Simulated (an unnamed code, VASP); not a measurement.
# Li16Br15Cl: results and run times by method

The system is a periodic cell of composition Li16Br15Cl. A run at the HSE06 level (64 atoms, 1×1×1 k mesh) needed 6.8 min in VASP, on one NVIDIA H100 GPU and 4 MPI ranks on an AMD EPYC 7R13 (Zen 3).

Cell: 64 atoms, edges of 10.781 Å, angles of 90°, 19.58 Å³ per atom. Single point with forces and stress, run with VASP 6.6.1. Settings: plane waves to 650 eV with PAW (Br, Cl, Li_sv); a 1×1×1 k mesh; no spin polarisation. HSE06 (PRECFOCK = Fast) took 6.8 min on one NVIDIA H100 GPU and 4 MPI ranks on an AMD EPYC 7R13 (Zen 3). Result: gap 6.42 eV, pressure 1.2 GPa, largest force 0.018 eV/Å.

The time of HSE06 includes a first step with PBE, which took 1.7 min. A busy host probably lengthened the run of HSE06.

Starting cell: 64 atoms, edges of 10.781 Å, angles of 90°, 19.58 Å³ per atom. Its atoms' positions may differ from those above. Relaxation of the atoms and part of the cell, computed with the unnamed code. Further output: populations. Settings: plane waves to 420 eV with PAW; a 1×1×1 shifted k mesh; no spin polarisation; symmetry off; PBEsol. Result: relaxed volume 19.58 Å³/atom, gap 5.60 eV.

Each step of the HSE06 run was launched with `mpirun -np 4 vasp_gam > vasp.out`.

Each time is the wall time of a single run on a host shared with other jobs, which makes it rough. Other jobs may have used the GPU too. Gaps are read on the k mesh, which can miss the band edges. Results belong to these settings; their convergence is not shown here.
